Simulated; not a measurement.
# What PBE and CCSD(T) cost for C2H6AlFSi

C2H6AlFSi has 11 atoms, and is taken here as neutral and with spin multiplicity 1. A run at the CCSD(T)/def2-TZVPP level (261 basis functions) needed 2.4 min, on 4 threads of an Arm Neoverse V1. Every run below took under five minutes.

Neighbour distances include: Al–Si 2.54 Å, Al–F 1.64 Å, Si–C 1.80 Å, Al–C 1.91 to 1.95 Å. Single points, run with an electronic-structure code. Each run used 4 threads of an Arm Neoverse V1.

| Method | Basis | Energy (hartree) | Correlation energy (hartree) | HOMO–LUMO gap (eV) | Dipole (D) | Wall time | Notes |
| --- | --- | --- | --- | --- | --- | --- | --- |
| PBE-D4 | def2-TZVPP (261 functions) | −711.21234 | – | 3.18 | 1.44 | 2.9 s | also forces |
| r²SCAN-D4 | def2-TZVPP (261 functions) | −711.55968 | – | 3.67 | 1.42 | 6.0 s | also forces |
| B3LYP-D4 | def2-TZVPP (261 functions) | −711.75830 | – | 4.66 | 1.50 | 5.5 s | also forces |
| PBE0-D4 | def2-TZVPP (261 functions) | −711.27537 | – | 5.07 | – | 3.5 s |  |
| ωB97X-V | def2-TZVPP (261 functions) | −711.55539 | – | 9.34 | – | 9.5 s |  |
| B2PLYP | def2-TZVPP (261 functions) | −711.33141 | – | – | – | 6.0 s | 13 frozen orbitals |
| MP2 | def2-QZVPP (491 functions) | −710.50345 | −0.86047 | – | – | 24 s | 13 frozen orbitals |
| CCSD(T) | def2-TZVPP (261 functions) | −710.48944 | −0.87107 | – | – | 2.4 min | 13 frozen orbitals |

With matching settings and hardware, r²SCAN-D4/def2-TZVPP took about 2.1 times as long as PBE-D4/def2-TZVPP, and B3LYP-D4/def2-TZVPP about 1.9 times. No ratio to PBE-D4/def2-TZVPP is drawn for the other higher levels, since the runs differ in settings.

The CCSD(T)/def2-TZVPP run was launched with `dft run in.yaml --threads 4 --pin off --events-out ev --progress --plain --max-ram 10444MiB`.

Each time is the wall time of a single run on a shared host, where other jobs can slow it. The times of the program are those of a development build of December 2026. Unless noted, its times include a search for a lower state from other starts. The results hold for the settings shown, and need not be converged.
